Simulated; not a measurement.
C2H8BGa at 11 levels of theory: results, times and hardware

C2H8BGa (SMILES C[B](C)[GaH2]) has 12 atoms, and is taken here as neutral and with spin multiplicity 1. A run at the CCSD(T)/def2-TZVPP level (253 basis functions) needed 89 s, on 4 threads of an AMD EPYC 9R14 (Zen 4). Every run below took under five minutes.

Neighbour distances: Ga–B 2.09 Å, B–C 1.57 Å, Ga–H 1.58 Å, C–H 1.09 to 1.10 Å. Single points, run with an electronic-structure code. Hardware for each run: 4 threads of an AMD EPYC 9R14 (Zen 4).

Method     Basis                       Energy (hartree)  Correlation energy (hartree)  HOMO–LUMO gap (eV)  Dipole (D)  Wall time  Notes
LDA        def2-TZVPP (253 functions)  −2026.63094       –                             3.33                –           0.95 s
BLYP-D4    def2-TZVPP (253 functions)  −2030.75619       –                             3.46                –           1.4 s
B97M-V     def2-TZVPP (253 functions)  −2030.39160       –                             3.85                –           5.5 s
r²SCAN-D4  def2-TZVPP (253 functions)  −2030.66009       –                             4.00                1.66        2.7 s      also forces
HSE06-D4   def2-TZVPP (253 functions)  −2030.34457       –                             4.66                –           2.2 s
PBE0-D4    def2-TZVPP (253 functions)  −2030.35332       –                             5.42                –           1.9 s
ωB97X-V    def2-TZVPP (253 functions)  −2030.53548       –                             9.62                –           4.6 s
B2PLYP     def2-TZVPP (253 functions)  −2030.26343       –                             –                   –           3.4 s      12 frozen orbitals
MP2        def2-QZVPP (500 functions)  −2029.34867       −0.96581                      –                   –           15 s       12 frozen orbitals
RPA@PBE    def2-TZVPP (253 functions)  −2029.46071       −1.18100                      –                   –           3.7 s      12 frozen orbitals
CCSD(T)    def2-TZVPP (253 functions)  −2029.09899       −0.76158                      –                   –           89 s       12 frozen orbitals

On like hardware and at like settings, B2PLYP/def2-TZVPP took about 2.4 times as long as BLYP-D4/def2-TZVPP, RPA@PBE/def2-TZVPP about 2.6 times and CCSD(T)/def2-TZVPP about 63 times. No ratio to BLYP-D4/def2-TZVPP is drawn for r²SCAN-D4/def2-TZVPP or MP2/def2-QZVPP, since the runs differ in settings.

The CCSD(T)/def2-TZVPP run was launched with:
    dft run in.yaml --threads 4 --pin off --events-out ev --progress --plain --max-ram 10444MiB

Times are wall-clock times, each measured once on a shared host, where other jobs can slow it. The program was a development build of December 2026, and later builds may differ in speed. Unless noted, its times include a search for a lower state from other starts. The results hold for the settings shown, and need not be converged.
